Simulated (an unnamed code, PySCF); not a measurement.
# What B3LYP cost for C2H6BO

C2H6BO (SMILES CB=[O+]C) has 10 atoms, and is taken here with a charge of +1 and with spin multiplicity 1. A run at the B3LYP-D3(BJ)/def2-TZVP level (160 basis functions) needed 7.2 s in PySCF, on 1 thread of an Intel Xeon at 2.7 GHz.

Neighbour distances: C–O 1.39 Å, B–O 1.20 Å, B–C 1.51 Å, C–H 1.09 Å. Single point, computed with PySCF 2.14.0 (with in-house routines). Settings: def2-TZVP (160 functions); density fitting. B3LYP-D3(BJ) took 7.2 s on 1 thread of an Intel Xeon at 2.7 GHz. Result: energy −179.74429 hartree, HOMO–LUMO gap 9.87 eV.

Another geometry was used too. Neighbour distances: C–O 1.27 Å, B–O 1.25 Å, B–C 1.60 Å, C–H 1.00 to 1.22 Å. No bond of normal length joins C2H5BO and H, which come within 1.38 Å. The geometry need not be a minimum. Single point, run with the unnamed code. Settings: aug-cc-pVTZ (322 functions); density fitting; PBE-D3(BJ)-ATM on 4 threads of an Arm Neoverse V2. Result: energy −179.36761 hartree.

Each time is the wall time of a single run on a shared host, where other jobs can slow it. The results hold for the settings shown, and need not be converged.
